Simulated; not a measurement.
# How long does r²SCAN take for MgB2C2?

The system is a crystal of composition MgB2C2. A relaxation of cell and atoms at the r²SCAN level (10 atoms, 6×4×10 k mesh) finished in 2.0 min, on 1 thread of an Arm Neoverse V2. Every run below took under five minutes.

Starting cell: 10 atoms, space group Pnnm, edges of 4.615, 7.179 and 2.765 Å, angles of 90°, 9.16 Å³ per atom. Relaxations of cell and atoms, computed with an electronic-structure code. Settings: no spin polarisation.

| Method | Basis | k mesh | Relaxed volume (Å³/atom) | Gap (eV) | Wall time | Hardware | Notes |
| --- | --- | --- | --- | --- | --- | --- | --- |
| PBE | PAW, 420 eV | 6×4×10 | 9.35 | 1.37 | 3.4 min | 1 thread, Intel Xeon at 2.5 GHz (Skylake/Cascade Lake) |  |
| PBEsol | PAW, 420 eV | 4×4×8 | 9.16 | 1.20 | 11 s | 4 threads, Arm Neoverse V1 | also fields on a grid |
| r²SCAN | PAW, 500 eV | 6×4×10 | 9.20 | 1.63 | 2.0 min | 1 thread, Arm Neoverse V2 |  |

No ratio to PBE is drawn for r²SCAN, since the runs differ in hardware and settings.

The r²SCAN run was launched with `dft run input.yaml --threads 1 --pin off --max-ram 2560MiB --backend cpu --events-out ev --progress --plain --runs-dir out`.

Each time is the wall time of a single run on a shared host, where other jobs can slow it. The program was a development build of December 2026, and later builds may differ in speed. Gaps are read on the k mesh, which can miss the band edges. The results hold for the settings shown, and need not be converged.
